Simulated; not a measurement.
# Timings for TiH4S3O: HF and r²SCAN

TiH4S3O has 9 atoms, and is taken here as neutral and with spin multiplicity 1. A run at the r²SCAN-D4/def2-SVP level (119 basis functions) took 1.8 s, on 2 threads of an Intel Xeon 6975P-C (Granite Rapids). Every run below took under ten seconds.

Neighbour distances include: Ti–S 2.32 to 2.88 Å, S–S 2.06 Å, Ti–O 1.68 Å, Ti–H 1.59 Å. Single points, run with an electronic-structure code. Hardware for each run: 2 threads of an Intel Xeon 6975P-C (Granite Rapids).
- r²SCAN-D4 (def2-SVP, 119 functions; no search from other starts): 1.8 s; energy −2121.10917 hartree, HOMO–LUMO gap 3.16 eV
- HF (STO-3G, 54 functions): 0.34 s; energy −2095.70128 hartree

No cost ratio is given, since the runs differ in settings.

The r²SCAN-D4/def2-SVP run was launched with `dft run input.yaml --threads 2 --pin off --max-ram 5220MiB --events-out events.jsonl --progress --plain --runs-dir runs`.

Times are wall-clock times, each measured once on a host shared with other jobs, which makes it rough. The program was a development build of December 2026, and later builds may differ in speed. Unless noted, its times include a search for a lower state from other starts. The results hold for the settings shown, and need not be converged.
